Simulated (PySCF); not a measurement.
# How long does PBE0 take for C5H16N2Si2?

C5H16N2Si2 (SMILES C[Si](N)([SiH3])N1CCCC1) has 25 atoms, and is taken here as neutral and with spin multiplicity 1. An NMR calculation at the PBE0/pcSseg-1 level (247 basis functions) needed 70 s in PySCF, on 1 thread of an Arm Neoverse V2. Every run below took under five minutes.

Neighbour distances include: Si–Si 2.36 Å, Si–N 1.73 to 1.74 Å, Si–C 1.87 Å, C–N 1.45 to 1.46 Å. NMR calculations, computed with PySCF 2.14.0 (with in-house routines). Settings: pcSseg-1 (247 functions); density fitting. Hardware for each run: 1 thread of an Arm Neoverse V2.
- KT3: 80 s; mean C shielding 149.8 ppm, mean H shielding 29.41 ppm, HOMO–LUMO gap 4.50 eV
- PBE0 (continuum solvent, tetrahydrofuran): 70 s; mean C shielding 153.1 ppm, mean H shielding 29.32 ppm, HOMO–LUMO gap 6.48 eV

No ratio is drawn from the two times, since the runs differ in settings.

Times are wall-clock times, each measured once on a shared host, where other jobs can slow it. Results belong to these settings; their convergence is not shown here.
